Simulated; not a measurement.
# What PBE and CCSD(T) cost for TiSiH3SCl3

TiSiH3SCl3 has 9 atoms, and is taken here as neutral and with spin multiplicity 1. A run at the CCSD(T)/def2-SVP level (136 basis functions) finished in 17 s, on 4 threads of an Arm Neoverse V2, building on an earlier run. Every run below took under a minute.

Neighbour distances include: Ti–Cl 2.17 to 2.19 Å, Ti–S 2.25 Å, Ti–Si 3.31 Å, Si–S 2.18 Å. Single points, computed with an electronic-structure code. Settings: no search from other starts. Each run used 4 threads of an Arm Neoverse V2.

| Method | Basis | Energy (hartree) | Correlation energy (hartree) | HOMO–LUMO gap (eV) | Wall time | Notes |
| --- | --- | --- | --- | --- | --- | --- |
| PBE-D4 | def2-TZVP (248 functions) | −2918.81721 | – | 2.61 | 3.1 s | started from an earlier run |
| r²SCAN-D4 | def2-TZVP (248 functions) | −2919.74278 | – | 2.91 | 8.0 s | started from an earlier run |
| HF | 6-31G (98 functions) | −2915.05824 | – | 10.90 | 0.95 s |  |
| PBE0-D4 | def2-TZVP (248 functions) | −2918.98429 | – | 4.62 | 6.5 s | started from an earlier run |
| ωB97M-V | def2-TZVP (248 functions) | −2919.70754 | – | 8.81 | 18 s | started from an earlier run |
| ωB97X-V | def2-TZVP (248 functions) | −2919.44396 | – | 8.93 | 16 s | started from an earlier run |
| MP2 | def2-TZVP (248 functions) | −2916.67956 | −1.25636 | – | 6.0 s | 30 frozen orbitals; started from an earlier run |
| RPA@PBE | def2-TZVP (248 functions) | −2917.33321 | −2.04583 | – | 7.5 s | 30 frozen orbitals; started from an earlier run |
| CCSD(T) | def2-SVP (136 functions) | −2915.63986 | −1.05576 | – | 17 s | 30 frozen orbitals; started from an earlier run |

No ratio to PBE-D4/def2-TZVP is drawn for the higher levels, because of different settings or a start from an earlier run.

The CCSD(T)/def2-SVP run was launched with `dft run in.yaml --threads 4 --pin off --events-out ev --progress --plain --max-ram 4787MiB`.

Each time is the wall time of a single run on a host shared with other jobs, which makes it rough. The program was a development build of December 2026, and later builds may differ in speed. Results belong to these settings; their convergence is not shown here.
